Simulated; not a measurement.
# The cost of calculations on C5H4ClPS

C5H4ClPS (SMILES Sc1ccc(Cl)cp1) has 12 atoms, and is taken here as neutral and with spin multiplicity 1. A run at the CCSD(T)/def2-SVP level (144 basis functions) finished in 65 s, on 2 threads of an Arm Neoverse V1. Every run below took under five minutes.

Neighbour distances include: C–Cl 1.75 Å, C–S 1.77 Å, C–P 1.75 to 1.78 Å, C–C 1.40 to 1.41 Å. Single points, computed with an electronic-structure code. Hardware for each run: 2 threads of an Arm Neoverse V1.

| Method | Basis | Energy (hartree) | Correlation energy (hartree) | Wall time | Notes |
| --- | --- | --- | --- | --- | --- |
| MP2 | def2-TZVPP (337 functions) | −1390.80960 | −1.30101 | 37 s | 20 frozen orbitals |
| CCSD(T) | def2-SVP (144 functions) | −1390.01832 | −1.13519 | 65 s | 20 frozen orbitals |

No ratio is drawn from the two times, since the runs differ in settings.

Another geometry was used too. Neighbour distances include: C–Cl 1.74 Å, C–S 1.77 Å, C–P 1.73 to 1.75 Å, C–C 1.38 to 1.39 Å. Single point, run with an electronic-structure code. Settings: def2-SVP (144 functions); no search from other starts. r²SCAN-D4 took 5.4 s on 2 threads of an Arm Neoverse V1. Result: energy −1391.96623 hartree, HOMO–LUMO gap 3.17 eV.

The CCSD(T)/def2-SVP run was launched with `dft run input.yaml --threads 2 --pin off --max-ram 5220MiB --events-out events.jsonl --progress --plain --runs-dir runs`.

Each time is the wall time of a single run on a host shared with other jobs, which makes it rough. The program was a development build of December 2026, and later builds may differ in speed. Unless noted, its times include a search for a lower state from other starts. The results hold for the settings shown, and need not be converged.
